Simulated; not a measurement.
# How long does B3LYP take for BSiH5SF2?

BSiH5SF2 has 10 atoms, and is taken here as neutral and with spin multiplicity 1. A geometry optimisation at the B3LYP-D4/def2-SVP level (103 basis functions) needed 49 s, on 2 threads of an Arm Neoverse N1. Every run below took under a minute.

Neighbour distances at the start: B–Si 1.98 Å, B–F 1.32 Å, S–H 1.35 Å, Si–H 1.49 Å. No bond of normal length joins BSiH3F2 and H2S, which come within 2.40 Å. Geometry optimisation, computed with an electronic-structure code. Settings: 6-31G* (93 functions). PBE0-D4 took 19 s on 2 threads of an Intel Xeon Platinum 8488C (Sapphire Rapids). Result: energy −914.79231 hartree, dipole 1.89 D.

Neighbour distances at the start: B–Si 1.98 Å, B–F 1.32 to 1.33 Å, S–H 1.35 to 1.36 Å, Si–H 1.49 to 1.50 Å. No bond of normal length joins BSiH3F2 and H2S, which come within 2.40 Å. Geometry optimisation, run with an electronic-structure code. Settings: def2-SVP (103 functions). B3LYP-D4 took 49 s on 2 threads of an Arm Neoverse N1. Result: energy −914.99461 hartree, dipole 1.85 D.

The B3LYP-D4/def2-SVP run was launched with `dft run input.yaml --threads 2 --pin off --max-ram 3072MiB --backend cpu --events-out ev --progress --plain --runs-dir out`.

Each time is the wall time of a single run on a host shared with other jobs, which makes it rough. The program was a development build of December 2026, and later builds may differ in speed. Unless noted, its times include a search for a lower state from other starts. Results belong to these settings; their convergence is not shown here.
